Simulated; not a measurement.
C4H6N2O2Si: results and run times by method

C4H6N2O2Si (SMILES O=C(O)c1nccn1[SiH3]) has 15 atoms, and is taken here as neutral and with spin multiplicity 1. A run at the CCSD(T)/def2-SVP level (160 basis functions) needed 54 s, on 4 threads of an Arm Neoverse V2. Every run below took under a minute.

Neighbour distances include: Si–N 1.81 Å, C–O 1.22 to 1.32 Å, C–N 1.31 to 1.37 Å, C–C 1.38 to 1.46 Å. Single points, computed with an electronic-structure code. Hardware for each run: 4 threads of an Arm Neoverse V2.

Method   Basis                       Energy (hartree)  Correlation energy (hartree)  Wall time  Notes
MP2      def2-TZVPP (374 functions)  −704.34418        −1.61367                      12 s       13 frozen orbitals
CCSD(T)  def2-SVP (160 functions)    −703.54284        −1.39404                      54 s       13 frozen orbitals

No ratio is drawn from the two times, since the runs differ in settings.

Another geometry was used too. Neighbour distances include: Si–N 1.77 Å, C–O 1.23 to 1.32 Å, C–N 1.32 to 1.36 Å, C–C 1.38 to 1.44 Å. Single point, computed with an electronic-structure code. Settings: def2-SVP (160 functions); no search from other starts. r²SCAN-D4 took 2.3 s on 4 threads of an Arm Neoverse V2. Result: energy −704.87113 hartree.

The CCSD(T)/def2-SVP run was launched with:
    dft run input.yaml --threads 4 --pin off --max-ram 7830MiB --events-out events.jsonl --progress --plain --runs-dir runs

Times are wall-clock times, each measured once on a shared host, where other jobs can slow it. The times of the program are those of a development build of December 2026. Unless noted, its times include a search for a lower state from other starts. Results belong to these settings; their convergence is not shown here.
